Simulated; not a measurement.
# How long does RPA@PBE take for Al2Te4?

Al2Te4 has 6 atoms, and is taken here with a charge of −1 and with spin multiplicity 2. A run at the RPA@PBE/def2-SVPD level (188 basis functions) took 48 s, on 4 threads of an Intel Xeon at 2.5 GHz, building on an earlier run. Every run below took under a minute.

Neighbour distances: Te–Te 2.83 Å, Al–Te 2.44 to 2.87 Å. Single points, run with an electronic-structure code. Settings: unrestricted. Hardware for each run: 4 threads of an Intel Xeon at 2.5 GHz.

| Method | Basis | Energy (hartree) | Correlation energy (hartree) | Wall time | Notes |
| --- | --- | --- | --- | --- | --- |
| PBE-D4 | def2-SVP (140 functions) | −1556.80672 | – | 59 s | core potential; started from an earlier run |
| r²SCAN-D4 | def2-SVP (140 functions) | −1557.46349 | – | 26 s | no search from other starts; core potential; started from an earlier run |
| HF | STO-3G (126 functions) | −26666.77914 | – | 19 s | no search from other starts |
| HSE06-D4 | def2-SVP (140 functions) | −1556.90749 | – | 20 s | no search from other starts; core potential; started from an earlier run |
| PBE0-D4 | def2-SVP (140 functions) | −1556.92459 | – | 23 s | no search from other starts; core potential; started from an earlier run |
| MP2 | def2-SVPD (188 functions) | −1552.56358 | −0.60976 | 53 s | 26 frozen orbitals; no search from other starts; core potential; started from an earlier run |
| RPA@PBE | def2-SVPD (188 functions) | −1552.85239 | −0.96617 | 48 s | 26 frozen orbitals; no search from other starts; core potential; started from an earlier run |

No ratio to PBE-D4/def2-SVP is drawn for the higher levels, since the runs differ in settings. The highest filled level lies above zero in at least one run, where the extra charge is then held only by the finite basis.

The RPA@PBE/def2-SVPD run was launched with `dft run in.yaml --threads 4 --pin off --events-out ev --progress --plain --max-ram 4787MiB`.

Each time is the wall time of a single run on a shared host, where other jobs can slow it. The times of the program are those of a development build of December 2026. Unless noted, its times include a search for a lower state from other starts. The results hold for the settings shown, and need not be converged.
